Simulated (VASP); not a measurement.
# How long does r²SCAN take for WMo2Te4Se2?

The system is a crystal of composition WMo2Te4Se2. A run at the r²SCAN level (9 atoms, 9×9×1 k mesh) took 28 min in VASP, with 1 MPI rank on an Intel Xeon (Emerald Rapids).

Cell: 9 atoms, space group P3m1, edges of 3.475, 3.475 and 32.065 Å, angles of 90°, 90° and 120°, 37.27 Å³ per atom. Single points with forces and stress, run with VASP 6.6.1.

| Method | Basis | k mesh | Gap (eV) | Largest force (eV/Å) | Wall time | Hardware | Notes |
| --- | --- | --- | --- | --- | --- | --- | --- |
| LDA+U | PAW (Mo_sv, Se, Te, W_sv), 500 eV | 6×6×1 | 0.51 | 0.668 | 6.8 min | 1 MPI rank, AMD EPYC (Zen 5) | U = 6 eV on Mo; spin-polarised; also populations and fields on a grid |
| r²SCAN | PAW (Mo_sv, Se, Te, W_sv), 550 eV | 9×9×1 | 0.57 | 0.338 | 28 min | 1 MPI rank, Intel Xeon (Emerald Rapids) | no spin polarisation |

No cost ratio is given, since the runs differ in hardware and settings. The time of r²SCAN includes a first step with PBE, which took 6.2 min.

Each step of the r²SCAN run was launched with `mpirun -np 1 vasp_std > vasp.out`.

Times are wall-clock times, each measured once on a host shared with other jobs, which makes it rough. Gaps are read on the k mesh, which can miss the band edges. The results hold for the settings shown, and need not be converged.
